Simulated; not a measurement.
# Ag2Cd2O3 at 2 levels of theory: results, times and hardware

The system is a crystal of composition Ag2Cd2O3. A run at the r²SCAN level (7 atoms, 8×8×6 k mesh) took 2.4 min, on 1 thread of an Arm Neoverse N1. Every run below took under five minutes.

Cell: 7 atoms, space group P4mm, edges of 4.567, 4.567 and 5.085 Å, angles of 90°, 15.15 Å³ per atom. Single points with forces and stress, run with an electronic-structure code. Settings: no spin polarisation. Each one ran with 1 thread of an Arm Neoverse N1.

| Method | Basis | k mesh | Gap (eV) | Pressure (GPa) | Largest force (eV/Å) | Wall time |
| --- | --- | --- | --- | --- | --- | --- |
| PBE | PAW, 420 eV | 6×6×4 | none | 0.0 | 0.007 | 26 s |
| r²SCAN | PAW, 500 eV | 8×8×6 | none | −4.1 | 0.111 | 2.4 min |

No ratio is drawn from the two times, since the runs differ in settings.

The r²SCAN run was launched with `dft run input.yaml --threads 1 --pin off --max-ram 2560MiB --backend cpu --events-out ev --progress --plain --runs-dir out`.

Times are wall-clock times, each measured once on a shared host, where other jobs can slow it. The times of the program are those of a development build of December 2026. Results belong to these settings; their convergence is not shown here.
